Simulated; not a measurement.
Timings for CoGa11HO18: PBE, HSE06 and more

The system is a supercell of composition CoGa11HO18 with a charge of +1 per cell. A run at the HSE06 level (31 atoms, 1×1×1 shifted k mesh) took 41 s, on 8 threads of an AMD EPYC 7R43 (Zen 3), building on an earlier run. Every run below took under a minute.

Cell: 31 atoms, edges of 9.250, 5.877 and 6.416 Å, angles of 103.3°, 103.9° and 90°, 10.61 Å³ per atom. Single points with forces, run with an electronic-structure code. Settings: a 1×1×1 shifted k mesh; no spin polarisation. Each run used 8 threads of an AMD EPYC 7R43 (Zen 3).

Method  Basis                         Gap (eV)  Largest force (eV/Å)  Wall time  Notes
LDA     PAW (an earlier set), 420 eV  1.30      0.282                 5.6 s
PBE     PAW (an earlier set), 550 eV  1.55      0.014                 5.0 s
r²SCAN  PAW (an earlier set), 500 eV  2.40      0.260                 7.6 s
HSE06   PAW (an earlier set), 420 eV  4.55      0.435                 41 s       started from an earlier run; also populations and analysis of states

No ratio to PBE is drawn for r²SCAN or HSE06, since the runs differ in settings. The gap is 3.25 eV wider with HSE06 than with LDA. At one k point in this cell, the results of HSE06 may be off.

The HSE06 run was launched with:
    dft run input.yaml --threads 8 --pin off --max-ram 18841MiB --backend cpu --events-out ev --progress --plain --runs-dir out

Each time is the wall time of a single run on a host shared with other jobs, which makes it rough. The times of the program are those of a development build of December 2026. Gaps lie between the cell's highest filled and lowest empty level on the k mesh. The 1×1×1 mesh is coarse, and a denser one would cost more. Results belong to these settings; their convergence is not shown here.
